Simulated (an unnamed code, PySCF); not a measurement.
# Timings for C3H5FN2Si: r²SCAN, CCSD(T) and more

C3H5FN2Si (SMILES Fc1ccn([SiH3])n1) has 12 atoms, and is taken here as neutral and with spin multiplicity 1. A run at the CCSD(T)/def2-SVP level (127 basis functions) needed 58 s in the unnamed code, on 2 threads of an AMD EPYC (Zen 3).

Neighbour distances include: Si–N 1.79 Å, C–F 1.32 Å, N–N 1.36 Å, C–N 1.31 to 1.37 Å. Single points, run with the unnamed code. Hardware for each run: 2 threads of an AMD EPYC (Zen 3).
- MP2 (def2-TZVPP, 298 functions; 11 frozen orbitals): 27 s; energy −615.14613 hartree, correlation energy −1.24166 hartree
- CCSD(T) (def2-SVP, 127 functions; 11 frozen orbitals): 58 s; energy −614.49236 hartree, correlation energy −1.07217 hartree

No cost ratio is given, since the runs differ in settings.

Another geometry was used too. Neighbour distances include: Si–N 1.76 Å, C–F 1.33 Å, N–N 1.34 Å, C–N 1.31 to 1.35 Å. NMR calculation with field gradients and fields on a grid, computed with PySCF 2.14.0 (with in-house routines). Settings: pcSseg-1 (151 functions); density fitting; PBE0. Result: mean C shielding 47.9 ppm, mean H shielding 25.93 ppm, HOMO–LUMO gap 7.38 eV.

Neighbour distances include: Si–N 1.76 Å, C–F 1.33 Å, N–N 1.34 Å, C–N 1.31 to 1.35 Å. Single point, run with the unnamed code. Settings: def2-SVP (127 functions); no search from other starts. r²SCAN-D4 took 5.7 s on 2 threads of an AMD EPYC (Zen 3). Result: energy −615.61784 hartree, HOMO–LUMO gap 5.72 eV.

The CCSD(T)/def2-SVP run was launched with `dft run input.yaml --threads 2 --pin off --max-ram 5220MiB --events-out events.jsonl --progress --plain --runs-dir runs`.

Times are wall-clock times, each measured once on a host shared with other jobs, which makes it rough. The unnamed code was a development build of December 2026, and later builds may differ in speed. Unless noted, its times include a search for a lower state from other starts. Results belong to these settings; their convergence is not shown here.
